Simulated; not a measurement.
# How long does CCSD(T) take for C3H4O?

C3H4O has 8 atoms, and is taken here as neutral and with spin multiplicity 1. A run at the CCSD(T)/def2-TZVPP level (180 basis functions) took 45 s, on 2 threads of an Arm Neoverse V1. Every run below took under a minute.

Neighbour distances: C–O 1.27 Å, C–C 1.35 to 1.47 Å, C–H 1.09 Å. Single points, run with an electronic-structure code. Each one ran with 2 threads of an Arm Neoverse V1.

| Method | Basis | Energy (hartree) | Correlation energy (hartree) | HOMO–LUMO gap (eV) | Dipole (D) | Wall time | Notes |
| --- | --- | --- | --- | --- | --- | --- | --- |
| LDA | def2-TZVPP (180 functions) | −190.26031 | – | 2.77 | – | 1.5 s |  |
| BLYP-D4 | def2-TZVPP (180 functions) | −191.84295 | – | 2.95 | – | 1.6 s |  |
| B97M-V | def2-TZVPP (180 functions) | −191.86961 | – | 3.74 | – | 7.5 s |  |
| r²SCAN-D4 | def2-TZVPP (180 functions) | −191.77945 | – | 3.48 | 3.22 | 3.6 s | also forces |
| HSE06-D4 | def2-TZVPP (180 functions) | −191.65099 | – | 4.60 | – | 2.2 s |  |
| PBE0-D4 | def2-TZVPP (180 functions) | −191.66122 | – | 5.40 | – | 2.0 s |  |
| ωB97X-V | def2-TZVPP (180 functions) | −191.81903 | – | 10.16 | – | 6.5 s |  |
| PBE-QIDH | def2-TZVPP (180 functions) | −191.62139 | – | – | – | 4.5 s | 4 frozen orbitals |
| MP2 | def2-QZVPP (348 functions) | −191.49123 | −0.76250 | – | – | 18 s | 4 frozen orbitals |
| RPA@PBE | def2-TZVPP (180 functions) | −191.82770 | −1.16221 | – | – | 3.7 s | 4 frozen orbitals |
| CCSD(T) | def2-TZVPP (180 functions) | −191.49441 | −0.77452 | – | – | 45 s | 4 frozen orbitals |

With matching settings and hardware, PBE-QIDH/def2-TZVPP took about 2.9 times as long as LDA/def2-TZVPP, RPA@PBE/def2-TZVPP about 2.4 times and CCSD(T)/def2-TZVPP about 29 times. No ratio to LDA/def2-TZVPP is drawn for r²SCAN-D4/def2-TZVPP or MP2/def2-QZVPP, since the runs differ in settings.

The CCSD(T)/def2-TZVPP run was launched with `dft run in.yaml --threads 2 --pin off --events-out ev --progress --plain --max-ram 4352MiB`.

Times are wall-clock times, each measured once on a shared host, where other jobs can slow it. The times of the program are those of a development build of December 2026. Unless noted, its times include a search for a lower state from other starts. The results hold for the settings shown, and need not be converged.
